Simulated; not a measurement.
B2Br2F4 at 2 levels of theory: results, times and hardware

B2Br2F4 (SMILES FB(F)Br.FB(F)Br) has 8 atoms, and is taken here as neutral and with spin multiplicity 1. A run at the r²SCAN-D4/def2-SVP level (148 basis functions) took 4.5 s, on 2 threads of an Arm Neoverse V2. Every run below took under ten seconds.

Neighbour distances: B–Br 1.84 Å, B–F 1.30 to 1.31 Å. No bond of normal length joins BBrF2 and BBrF2, which come within 2.76 Å. Single points, run with an electronic-structure code. Hardware for each run: 2 threads of an Arm Neoverse V2.

Method     Basis                     Energy (hartree)  HOMO–LUMO gap (eV)  Wall time  Notes
r²SCAN-D4  def2-SVP (148 functions)  −5596.51791       7.09                4.5 s      no search from other starts
HF         STO-3G (66 functions)     −5530.55580       –                   0.61 s

No ratio is drawn from the two times, since the runs differ in settings.

The r²SCAN-D4/def2-SVP run was launched with:
    dft run input.yaml --threads 2 --pin off --max-ram 6090MiB --events-out events.jsonl --progress --plain --runs-dir runs

Times are wall-clock times, each measured once on a shared host, where other jobs can slow it. The program was a development build of December 2026, and later builds may differ in speed. Unless noted, its times include a search for a lower state from other starts. Results belong to these settings; their convergence is not shown here.
